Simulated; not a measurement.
# The cost of calculations on C2H3AlO

C2H3AlO (SMILES C[C]=[O+][Al]) has 7 atoms, and is taken here with a charge of +1 and with spin multiplicity 2. A run at the CCSD(T)/def2-SVP level (75 basis functions) needed 9.0 s, on 1 thread of an Arm Neoverse V2. Every run below took under a minute.

Neighbour distances: Al–O 2.09 Å, C–O 1.22 Å, C–C 1.48 Å, C–H 1.10 Å. Single points, computed with an electronic-structure code. Settings: unrestricted. Each run used 1 thread of an Arm Neoverse V2.

| Method | Basis | Energy (hartree) | Correlation energy (hartree) | Wall time | Notes |
| --- | --- | --- | --- | --- | --- |
| PBE0 | def2-TZVPD (184 functions) | −395.13755 | – | 12 s | also forces |
| MP2 | def2-TZVPP (177 functions) | −394.63407 | −0.56097 | 9.6 s | 8 frozen orbitals |
| CCSD(T) | def2-SVP (75 functions) | −394.31939 | −0.50864 | 9.0 s | 8 frozen orbitals |

No ratio to PBE0/def2-TZVPD is drawn for MP2/def2-TZVPP or CCSD(T)/def2-SVP, since the runs differ in settings.

Another geometry was used too. Neighbour distances: Al–O 1.72 Å, C–O 1.24 Å, C–C 1.42 Å, C–H 1.10 Å. Single point, computed with an electronic-structure code. Settings: def2-SVP (75 functions); unrestricted; no search from other starts. r²SCAN-D4 took 4.5 s on 1 thread of an Arm Neoverse V2. Result: energy −395.03465 hartree.

The CCSD(T)/def2-SVP run was launched with `dft run input.yaml --threads 1 --pin off --max-ram 2610MiB --events-out events.jsonl --progress --plain --runs-dir runs`.

Times are wall-clock times, each measured once on a host shared with other jobs, which makes it rough. The times of the program are those of a development build of December 2026. Unless noted, its times include a search for a lower state from other starts. Results belong to these settings; their convergence is not shown here.
